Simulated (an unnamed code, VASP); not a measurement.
# The cost of calculations on LiMg

The system is a crystal of composition LiMg. A run at the r²SCAN level (4 atoms, 8×8×3 k mesh) took 11 min in VASP, with 1 MPI rank on an Intel Xeon Platinum 8259CL (Cascade Lake).

Cell: 4 atoms, space group P-3m1, edges of 3.136, 3.136 and 10.117 Å, angles of 90°, 90° and 120°, 21.54 Å³ per atom. Single points with forces, stress and fields on a grid, computed with VASP 6.6.1. Settings: no spin polarisation.

| Method | Basis | k mesh | Gap (eV) | Pressure (GPa) | Largest force (eV/Å) | Wall time | Hardware |
| --- | --- | --- | --- | --- | --- | --- | --- |
| PBEsol | PAW (Li_sv, Mg), 750 eV | 9×9×3 | none | −0.4 | 0.128 | 66 s | 1 MPI rank, AMD EPYC (Zen 3) |
| r²SCAN | PAW (Li_sv, Mg_sv), 830 eV | 8×8×3 | none | −0.1 | 0.127 | 11 min | 1 MPI rank, Intel Xeon Platinum 8259CL (Cascade Lake) |

No cost ratio is given, since the runs differ in hardware and settings. The time of r²SCAN includes a first step with PBE, which took 64 s.

Starting cell: 4 atoms, space group P3m1, edges of 3.098, 3.098 and 15.178 Å, angles of 90°, 90° and 120°, 31.54 Å³ per atom. Relaxation of cell and atoms, run with the unnamed code. Settings: plane waves to 500 eV with PAW; a 12×12×4 k mesh; no spin polarisation; r²SCAN. Result: relaxed volume 31.49 Å³/atom, no gap.

Each step of the r²SCAN (VASP) run was launched with `mpirun -np 1 vasp_std > vasp.out`.

Each time is the wall time of a single run on a shared host, where other jobs can slow it. Results belong to these settings; their convergence is not shown here.
